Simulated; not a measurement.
# Sn2H4O2: results and run times by method

Sn2H4O2 has 8 atoms, and is taken here with a charge of +1 and with spin multiplicity 2. A run at the PBE0-D4/def2-TZVP level (186 basis functions) needed 13 s, on 4 threads of an Arm Neoverse V2, building on an earlier run. Every run below took under a minute.

Neighbour distances: Sn–Sn 2.98 Å, Sn–O 2.02 Å, Sn–H 1.72 Å. Single points, run with an electronic-structure code. Settings: def2-TZVP (186 functions); unrestricted; no search from other starts; core potential; started from an earlier run. Each run used 4 threads of an Arm Neoverse V2.

| Method | Energy (hartree) | Wall time |
| --- | --- | --- |
| PBE-D4 | −581.03811 | 4.7 s |
| r²SCAN-D4 | −581.28204 | 21 s |
| PBE0-D4 | −581.02940 | 13 s |

No ratio to PBE-D4 is drawn for r²SCAN-D4 or PBE0-D4, because of a start from an earlier run.

The PBE0-D4 run was launched with `dft run in.yaml --threads 4 --pin off --events-out ev --progress --plain --max-ram 3916MiB`.

Each time is the wall time of a single run on a shared host, where other jobs can slow it. The program was a development build of December 2026, and later builds may differ in speed. Results belong to these settings; their convergence is not shown here.
